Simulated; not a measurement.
C2H7GaOZn: results and run times by method

C2H7GaOZn has 12 atoms, and is taken here with a charge of −1 and with spin multiplicity 2. A run at the B3LYP/cc-pVTZ level (299 basis functions) needed 2.1 s, on one NVIDIA H100 GPU and 2 threads of an AMD EPYC 7R13 (Zen 3). Every run below took under ten seconds.

Neighbour distances include: Zn–Ga 2.45 Å, Ga–C 2.01 Å, C–O 1.39 to 1.41 Å, Ga–H 1.59 Å. Single point, computed with an electronic-structure code. Settings: cc-pVTZ (299 functions); unrestricted; no search from other starts. B3LYP took 2.1 s on one NVIDIA H100 GPU and 2 threads of an AMD EPYC 7R13 (Zen 3). Result: energy −3860.12017 hartree.

Another geometry was used too. Neighbour distances include: Zn–Ga 2.43 Å, Ga–C 1.86 Å, C–O 1.04 to 1.69 Å, Ga–H 1.57 Å. No bond of normal length joins C2H6GaOZn and H, which come within 1.50 Å. The geometry need not be a minimum. Single point, run with an electronic-structure code. Settings: def2-mTZVPP (166 functions); unrestricted; scalar-relativistic. RPBE-D3(BJ) took 9.0 s on 2 threads of an AMD EPYC 7R13 (Zen 3). Result: energy −3887.79853 hartree.

The B3LYP/cc-pVTZ run was launched with:
    dft run in.yaml --threads 2 --pin off --events-out ev --progress --plain --max-ram 32768MiB --backend cuda --devices 0, --max-vram 18GiB

Times are wall-clock times, each measured once on a host shared with other jobs, which makes it rough. Other jobs may have used the GPU too. The program was a development build of December 2026, and later builds may differ in speed. Unless noted, its times include a search for a lower state from other starts. The results hold for the settings shown, and need not be converged.
